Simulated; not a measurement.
# Timings for C5H5BrN2: r²SCAN, CCSD(T) and more

C5H5BrN2 (SMILES C=Cc1ncc(Br)[nH]1) has 13 atoms, and is taken here as neutral and with spin multiplicity 1. A run at the CCSD(T)/def2-SVP level (155 basis functions) took 2.7 min, on 2 threads of an Intel Xeon at 2.5 GHz (Skylake/Cascade Lake).

Neighbour distances include: C–Br 1.86 Å, C–N 1.33 to 1.38 Å, C–C 1.35 to 1.45 Å, N–H 1.01 Å. Single points, run with an electronic-structure code. Hardware for each run: 2 threads of an Intel Xeon at 2.5 GHz (Skylake/Cascade Lake).
- MP2 (def2-TZVPP, 335 functions; 16 frozen orbitals): 53 s; energy −2875.11052 hartree, correlation energy −1.46888 hartree
- CCSD(T) (def2-SVP, 155 functions; 16 frozen orbitals): 2.7 min; energy −2874.28119 hartree, correlation energy −1.29201 hartree

No ratio is drawn from the two times, since the runs differ in settings.

Another geometry was used too. Neighbour distances include: C–Br 1.87 Å, C–N 1.32 to 1.37 Å, C–C 1.33 to 1.44 Å, N–H 1.01 Å. Single point, run with an electronic-structure code. Settings: def2-SVP (155 functions); no search from other starts. r²SCAN-D4 took 7.2 s on 2 threads of an Intel Xeon at 2.5 GHz (Skylake/Cascade Lake). Result: energy −2876.46487 hartree, HOMO–LUMO gap 3.75 eV.

The CCSD(T)/def2-SVP run was launched with `dft run input.yaml --threads 2 --pin off --max-ram 5220MiB --events-out events.jsonl --progress --plain --runs-dir runs`.

Each time is the wall time of a single run on a host shared with other jobs, which makes it rough. The program was a development build of December 2026, and later builds may differ in speed. Unless noted, its times include a search for a lower state from other starts. Results belong to these settings; their convergence is not shown here.
